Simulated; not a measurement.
# C4H5I at 8 levels of theory: results, times and hardware

C4H5I (SMILES IC1C=CC1) has 10 atoms, and is taken here as neutral and with spin multiplicity 1. A run at the CCSD(T)/def2-TZVPP level (244 basis functions) needed 4.0 min, on 4 threads of an Arm Neoverse V1.

Neighbour distances: C–I 2.16 Å, C–C 1.34 to 1.55 Å, C–H 1.08 to 1.09 Å. Single points, run with an electronic-structure code. Settings: core potential. Each run used 4 threads of an Arm Neoverse V1.

| Method | Basis | Energy (hartree) | Correlation energy (hartree) | HOMO–LUMO gap (eV) | Dipole (D) | Wall time | Notes |
| --- | --- | --- | --- | --- | --- | --- | --- |
| PBE-D4 | def2-TZVPP (244 functions) | −452.92872 | – | 4.11 | 2.18 | 2.7 s | also forces |
| r²SCAN-D4 | def2-TZVPP (244 functions) | −453.16116 | – | 4.56 | 2.33 | 4.9 s | also forces |
| B3LYP-D4 | def2-TZVPP (244 functions) | −453.25267 | – | 5.70 | 2.23 | 5.5 s | also forces |
| PBE0-D4 | def2-TZVPP (244 functions) | −452.97175 | – | 6.16 | – | 3.2 s |  |
| ωB97X-V | def2-TZVPP (244 functions) | −453.08417 | – | 10.54 | – | 8.5 s |  |
| B2PLYP | def2-TZVPP (244 functions) | −452.82824 | – | – | – | 7.0 s | 8 frozen orbitals |
| MP2 | def2-QZVPP (460 functions) | −452.40594 | −1.36128 | – | – | 25 s | 8 frozen orbitals |
| CCSD(T) | def2-TZVPP (244 functions) | −452.22537 | −1.18866 | – | – | 4.0 min | 8 frozen orbitals |

At the same numerical settings on the same kind of machine, r²SCAN-D4/def2-TZVPP took about 1.8 times as long as PBE-D4/def2-TZVPP, and B3LYP-D4/def2-TZVPP about 2.0 times. No ratio to PBE-D4/def2-TZVPP is drawn for the other higher levels, since the runs differ in settings.

The CCSD(T)/def2-TZVPP run was launched with `dft run in.yaml --threads 4 --pin off --events-out ev --progress --plain --max-ram 10444MiB`.

Times are wall-clock times, each measured once on a host shared with other jobs, which makes it rough. The times of the program are those of a development build of December 2026. Unless noted, its times include a search for a lower state from other starts. The results hold for the settings shown, and need not be converged.
